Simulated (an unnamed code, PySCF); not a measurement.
How long does CCSD(T) take for C3H2BrNO?

C3H2BrNO (SMILES Brc1ncco1) has 8 atoms, and is taken here as neutral and with spin multiplicity 1. A run at the CCSD(T)/def2-SVP level (112 basis functions) needed 10 s in the unnamed code, on 2 threads of an Intel Xeon 6975P-C (Granite Rapids).

Neighbour distances include: C–Br 1.86 Å, C–O 1.36 to 1.37 Å, C–N 1.30 to 1.39 Å, C–C 1.37 Å. Single points, run with the unnamed code. Hardware for each run: 2 threads of an Intel Xeon 6975P-C (Granite Rapids).

Method   Basis                       Energy (hartree)  Correlation energy (hartree)  Wall time  Notes
MP2      def2-TZVPP (231 functions)  −2817.72182       −1.17365                      5.4 s      14 frozen orbitals
CCSD(T)  def2-SVP (112 functions)    −2816.96102       −1.01369                      10 s       14 frozen orbitals

No cost ratio is given, since the runs differ in settings.

Another geometry was used too. Neighbour distances include: C–Br 1.85 Å, C–O 1.34 to 1.35 Å, C–N 1.29 to 1.37 Å, C–C 1.36 Å. TDDFT calculation with polarisability and fields on a grid, run with PySCF 2.14.0 (with in-house routines). Settings: def2-SVPD (160 functions); density fitting; PBE0 (6 singlets and 2 triplets). Result: lowest singlet excitation 5.71 eV, HOMO–LUMO gap 6.70 eV.

Neighbour distances include: C–Br 1.85 Å, C–O 1.34 to 1.35 Å, C–N 1.29 to 1.37 Å, C–C 1.36 Å. Single point, run with the unnamed code. Settings: def2-SVP (112 functions); no search from other starts. r²SCAN-D4 took 1.2 s on 2 threads of an Intel Xeon 6975P-C (Granite Rapids). Result: energy −2818.98930 hartree, HOMO–LUMO gap 5.12 eV.

The CCSD(T)/def2-SVP run was launched with:
    dft run input.yaml --threads 2 --pin off --max-ram 5220MiB --events-out events.jsonl --progress --plain --runs-dir runs

Each time is the wall time of a single run on a host shared with other jobs, which makes it rough. The unnamed code was a development build of December 2026, and later builds may differ in speed. Unless noted, its times include a search for a lower state from other starts. The results hold for the settings shown, and need not be converged.
